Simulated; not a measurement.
# Timings for C2H2FZn: HF and r²SCAN

C2H2FZn has 6 atoms, and is taken here as neutral and with spin multiplicity 2. A run at the r²SCAN-D4/def2-SVP level (83 basis functions) took 3.3 s, on 1 thread of an Intel Xeon 6975P-C (Granite Rapids). Every run below took under ten seconds.

Neighbour distances: C–F 1.39 Å, C–C 1.27 Å, C–H 1.07 to 1.16 Å. No bond of normal length joins C2H2F and Zn, which come within 1.92 Å. Single points, run with an electronic-structure code. Settings: unrestricted. Hardware for each run: 1 thread of an Intel Xeon 6975P-C (Granite Rapids).

| Method | Basis | Energy (hartree) | Wall time | Notes |
| --- | --- | --- | --- | --- |
| r²SCAN-D4 | def2-SVP (83 functions) | −1956.00116 | 3.3 s | no search from other starts |
| HF | STO-3G (35 functions) | −1931.27741 | 9.6 s |  |

No ratio is drawn from the two times, since the runs differ in settings. ⟨S²⟩ of the unrestricted determinant reaches 3.02, against 0.75 for a pure spin state.

The r²SCAN-D4/def2-SVP run was launched with `dft run input.yaml --threads 1 --pin off --max-ram 2610MiB --events-out events.jsonl --progress --plain --runs-dir runs`.

Each time is the wall time of a single run on a host shared with other jobs, which makes it rough. The times of the program are those of a development build of December 2026. Unless noted, its times include a search for a lower state from other starts. Results belong to these settings; their convergence is not shown here.
